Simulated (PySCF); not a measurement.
# How long does PBE0 take for C4H10BF2NSi?

C4H10BF2NSi (SMILES FB(F)[SiH2]N1CCCC1) has 19 atoms, and is taken here as neutral and with spin multiplicity 1. An NMR calculation at the PBE0/pcSseg-1 level (210 basis functions) finished in 70 s in PySCF, on 1 thread of an Arm Neoverse N1. Every run below took under five minutes.

Neighbour distances include: Si–N 1.73 Å, B–Si 2.03 Å, B–F 1.32 Å, C–N 1.46 Å. TDDFT calculation with polarisability, computed with PySCF 2.14.0 (with in-house routines). Settings: def2-SVPD (270 functions); density fitting; continuum solvent, acetonitrile. CAM-B3LYP (6 singlets) took 2.4 min on 1 thread of an Arm Neoverse N1. Result: lowest singlet excitation 4.77 eV, HOMO–LUMO gap 7.70 eV.

The geometry is the same as above. NMR calculation, computed with PySCF 2.14.0 (with in-house routines). Settings: pcSseg-1 (210 functions); density fitting; continuum solvent, methanol. PBE0 took 70 s on 1 thread of an Arm Neoverse N1. Result: mean C shielding 143.6 ppm, mean H shielding 28.42 ppm, HOMO–LUMO gap 5.33 eV.

Times are wall-clock times, each measured once on a shared host, where other jobs can slow it. Results belong to these settings; their convergence is not shown here.
